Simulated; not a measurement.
# How long does CCSD(T) take for CH4GaNO2?

CH4GaNO2 (SMILES [NH2][GaH][C](=O)O) has 9 atoms, and is taken here as neutral and with spin multiplicity 1. A run at the CCSD(T)/def2-TZVPP level (228 basis functions) took 3.0 min, on 4 threads of an Arm Neoverse V1. Every run below took under five minutes.

Neighbour distances include: Ga–N 1.80 Å, Ga–C 2.02 Å, C–O 1.20 to 1.35 Å, Ga–H 1.55 Å. Single points, run with an electronic-structure code. Each one ran with 4 threads of an Arm Neoverse V1.

| Method | Basis | Energy (hartree) | Correlation energy (hartree) | HOMO–LUMO gap (eV) | Dipole (D) | Wall time | Notes |
| --- | --- | --- | --- | --- | --- | --- | --- |
| BLYP-D4 | def2-TZVPP (228 functions) | −2170.73946 | – | 3.66 | – | 1.9 s |  |
| revPBE-D4 | def2-TZVPP (228 functions) | −2170.50907 | – | 3.69 | – | 2.0 s |  |
| B97M-V | def2-TZVPP (228 functions) | −2170.27775 | – | 4.12 | – | 7.5 s |  |
| r²SCAN-D4 | def2-TZVPP (228 functions) | −2170.57023 | – | 4.10 | 0.95 | 4.2 s | also forces |
| HF | def2-TZVP (196 functions) | −2167.75032 | – | – | 1.44 | 2.4 s | also forces |
| CAM-B3LYP-D4 | def2-TZVPP (228 functions) | −2170.73768 | – | 8.33 | – | 3.4 s |  |
| HSE06-D4 | def2-TZVPP (228 functions) | −2170.17274 | – | 5.16 | – | 3.2 s |  |
| PBE0-D4 | def2-TZVPP (228 functions) | −2170.18498 | – | 5.93 | – | 3.0 s |  |
| PBE-QIDH | def2-TZVPP (228 functions) | −2169.80623 | – | – | – | 5.5 s | 13 frozen orbitals |
| MP2 | def2-QZVPP (437 functions) | −2169.18289 | −1.37737 | – | – | 22 s | 13 frozen orbitals |
| RPA@PBE | def2-TZVPP (228 functions) | −2169.31075 | −1.63878 | – | – | 6.0 s | 13 frozen orbitals |
| CCSD(T) | def2-TZVPP (228 functions) | −2168.87203 | −1.11835 | – | – | 3.0 min | 13 frozen orbitals |

On like hardware and at like settings, PBE-QIDH/def2-TZVPP took about 2.9 times as long as BLYP-D4/def2-TZVPP, RPA@PBE/def2-TZVPP about 3.1 times and CCSD(T)/def2-TZVPP about 93 times. No ratio to BLYP-D4/def2-TZVPP is drawn for r²SCAN-D4/def2-TZVPP or MP2/def2-QZVPP, since the runs differ in settings.

The CCSD(T)/def2-TZVPP run was launched with `dft run in.yaml --threads 4 --pin off --events-out ev --progress --plain --max-ram 10444MiB`.

Times are wall-clock times, each measured once on a host shared with other jobs, which makes it rough. The program was a development build of December 2026, and later builds may differ in speed. Unless noted, its times include a search for a lower state from other starts. Results belong to these settings; their convergence is not shown here.
